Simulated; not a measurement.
# How long does CCSD(T) take for CH6F2Si2?

CH6F2Si2 (SMILES F[SiH2]C[SiH2]F) has 11 atoms, and is taken here as neutral and with spin multiplicity 1. A run at the CCSD(T)/def2-TZVPP level (261 basis functions) finished in 1.7 min, on 4 threads of an AMD EPYC 9B14. Every run below took under five minutes.

Neighbour distances: Si–F 1.60 Å, Si–C 1.86 Å, Si–H 1.48 Å, C–H 1.10 Å. Single points, computed with an electronic-structure code. Hardware for each run: 4 threads of an AMD EPYC 9B14.

| Method | Basis | Energy (hartree) | Correlation energy (hartree) | HOMO–LUMO gap (eV) | Dipole (D) | Wall time | Notes |
| --- | --- | --- | --- | --- | --- | --- | --- |
| LDA | def2-TZVPP (261 functions) | −816.65266 | – | 6.38 | – | 1.0 s |  |
| revPBE-D4 | def2-TZVPP (261 functions) | −820.46176 | – | 6.65 | – | 1.5 s |  |
| B97M-V | def2-TZVPP (261 functions) | −820.43395 | – | 7.23 | – | 5.5 s |  |
| r²SCAN-D4 | def2-TZVPP (261 functions) | −820.49488 | – | 7.28 | 0.53 | 3.1 s | also forces |
| HSE06-D4 | def2-TZVPP (261 functions) | −820.14554 | – | 8.06 | – | 2.3 s |  |
| PBE0-D4 | def2-TZVPP (261 functions) | −820.17012 | – | 8.84 | – | 2.2 s |  |
| ωB97X-V | def2-TZVPP (261 functions) | −820.48458 | – | 13.28 | – | 5.5 s |  |
| B2PLYP | def2-TZVPP (261 functions) | −820.27003 | – | – | – | 3.7 s | 13 frozen orbitals |
| MP2 | def2-QZVPP (491 functions) | −819.41372 | −0.99875 | – | – | 14 s | 13 frozen orbitals |
| RPA@PBE | def2-TZVPP (261 functions) | −819.82294 | −1.50687 | – | – | 3.6 s | 13 frozen orbitals |
| CCSD(T) | def2-TZVPP (261 functions) | −819.37628 | −0.99169 | – | – | 1.7 min | 13 frozen orbitals |

On like hardware and at like settings, B2PLYP/def2-TZVPP took about 3.7 times as long as LDA/def2-TZVPP, RPA@PBE/def2-TZVPP about 3.6 times and CCSD(T)/def2-TZVPP about 100 times. No ratio to LDA/def2-TZVPP is drawn for r²SCAN-D4/def2-TZVPP or MP2/def2-QZVPP, since the runs differ in settings.

The CCSD(T)/def2-TZVPP run was launched with `dft run in.yaml --threads 4 --pin off --events-out ev --progress --plain --max-ram 10444MiB`.

Each time is the wall time of a single run on a host shared with other jobs, which makes it rough. The program was a development build of December 2026, and later builds may differ in speed. Unless noted, its times include a search for a lower state from other starts. The results hold for the settings shown, and need not be converged.
